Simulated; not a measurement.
# What LDA and CCSD(T) cost for C2H2OSe

C2H2OSe (SMILES OC#C[SeH]) has 6 atoms, and is taken here as neutral and with spin multiplicity 1. A run at the CCSD(T)/def2-TZVPP level (169 basis functions) took 44 s, on 2 threads of an AMD EPYC 7B13 (Zen 3). Every run below took under a minute.

Neighbour distances include: C–Se 1.82 Å, C–O 1.30 Å, C–C 1.20 Å, Se–H 1.47 Å. Single points, computed with an electronic-structure code. Each one ran with 2 threads of an AMD EPYC 7B13 (Zen 3).

| Method | Basis | Energy (hartree) | Correlation energy (hartree) | HOMO–LUMO gap (eV) | Dipole (D) | Wall time | Notes |
| --- | --- | --- | --- | --- | --- | --- | --- |
| LDA | def2-TZVPP (169 functions) | −2549.49924 | – | 4.40 | – | 0.85 s |  |
| BLYP-D4 | def2-TZVPP (169 functions) | −2554.17271 | – | 4.29 | – | 1.5 s |  |
| B97M-V | def2-TZVPP (169 functions) | −2553.69856 | – | 4.89 | – | 5.5 s |  |
| r²SCAN-D4 | def2-TZVPP (169 functions) | −2554.06480 | – | 4.88 | 1.96 | 3.4 s | also forces |
| HSE06-D4 | def2-TZVPP (169 functions) | −2553.70060 | – | 5.65 | – | 2.3 s |  |
| LC-ωPBE | def2-TZVPP (169 functions) | −2553.72292 | – | 11.29 | – | 1.9 s |  |
| PBE0-D4 | def2-TZVPP (169 functions) | −2553.70511 | – | 6.42 | – | 2.2 s |  |
| PBE-QIDH | def2-TZVPP (169 functions) | −2553.35760 | – | – | – | 3.8 s | 12 frozen orbitals |
| MP2 | def2-QZVPP (320 functions) | −2552.77569 | −1.14735 | – | – | 12 s | 12 frozen orbitals |
| RPA@PBE | def2-TZVPP (169 functions) | −2552.75434 | −1.23019 | – | – | 3.3 s | 12 frozen orbitals |
| CCSD(T) | def2-TZVPP (169 functions) | −2552.42758 | −0.85315 | – | – | 44 s | 12 frozen orbitals |

With matching settings and hardware, PBE-QIDH/def2-TZVPP took about 2.5 times as long as BLYP-D4/def2-TZVPP, RPA@PBE/def2-TZVPP about 2.2 times and CCSD(T)/def2-TZVPP about 29 times. No ratio to BLYP-D4/def2-TZVPP is drawn for r²SCAN-D4/def2-TZVPP or MP2/def2-QZVPP, since the runs differ in settings.

The CCSD(T)/def2-TZVPP run was launched with `dft run in.yaml --threads 2 --pin off --events-out ev --progress --plain --max-ram 4352MiB`.

Times are wall-clock times, each measured once on a host shared with other jobs, which makes it rough. The program was a development build of December 2026, and later builds may differ in speed. Unless noted, its times include a search for a lower state from other starts. Results belong to these settings; their convergence is not shown here.
